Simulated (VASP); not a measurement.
# CmC at 2 levels of theory: results, times and hardware

The system is a crystal of composition CmC. A run at the r²SCAN level (2 atoms, 12×12×12 k mesh) took 7.4 min in VASP, with 1 MPI rank on an Intel Xeon.

Cell: 2 atoms, space group Pm-3m, edges of 3.089 Å, angles of 90°, 14.74 Å³ per atom. Single points, computed with VASP 6.6.1. Settings: a 12×12×12 k mesh. Hardware for each run: 1 MPI rank on an Intel Xeon.

| Method | Basis | Gap (eV) | Pressure (GPa) | Net moment (μB) | Wall time | Notes |
| --- | --- | --- | --- | --- | --- | --- |
| PBE | PAW (C, Cm), 600 eV | none | −22.7 | – | 58 s | no spin polarisation |
| r²SCAN | PAW (C, Cm), 800 eV | none | 1.9 | 6.00 | 7.4 min | spin-polarised; also populations |

No ratio is drawn from the two times, since the runs differ in settings. The time of r²SCAN includes a first step with PBE, which took 2.2 min.

Each step of the r²SCAN run was launched with `mpirun -np 1 vasp_std > vasp.out`.

Each time is the wall time of a single run on a shared host, where other jobs can slow it. Some runs may not have reached the lowest state. Results belong to these settings; their convergence is not shown here.
